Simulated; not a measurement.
# Timings for ZnPS3: PBEsol and r²SCAN

The system is a crystal of composition ZnPS3. A relaxation of cell and atoms at the r²SCAN+rVV10 level (10 atoms, 6×6×6 k mesh) finished in 3.5 min, on 4 threads of an Arm Neoverse V2. Every run below took under five minutes.

Starting cell: 10 atoms, space group R3c, edges of 6.833 Å, angles of 51.6°, 18.10 Å³ per atom. Relaxation of cell and atoms, computed with an electronic-structure code. Further output: fields on a grid. Settings: plane waves to 500 eV with PAW; a 6×6×6 k mesh; no spin polarisation. r²SCAN+rVV10 took 3.5 min on 4 threads of an Arm Neoverse V2. Result: relaxed volume 18.70 Å³/atom, no gap.

Starting cell: 10 atoms, space group R3c, edges of 6.905 Å, angles of 58.7°, 22.60 Å³ per atom. Relaxation of cell and atoms, computed with an electronic-structure code. Settings: plane waves to 420 eV with PAW; a 4×4×4 k mesh; no spin polarisation. PBEsol took 31 s on 4 threads of an Arm Neoverse V2. Result: relaxed volume 18.10 Å³/atom, no gap.

The r²SCAN+rVV10 run was launched with `dft run input.yaml --threads 4 --pin off --max-ram 4608MiB --backend cpu --events-out ev --progress --plain --runs-dir out`.

Each time is the wall time of a single run on a shared host, where other jobs can slow it. The times of the program are those of a development build of December 2026. The results hold for the settings shown, and need not be converged.
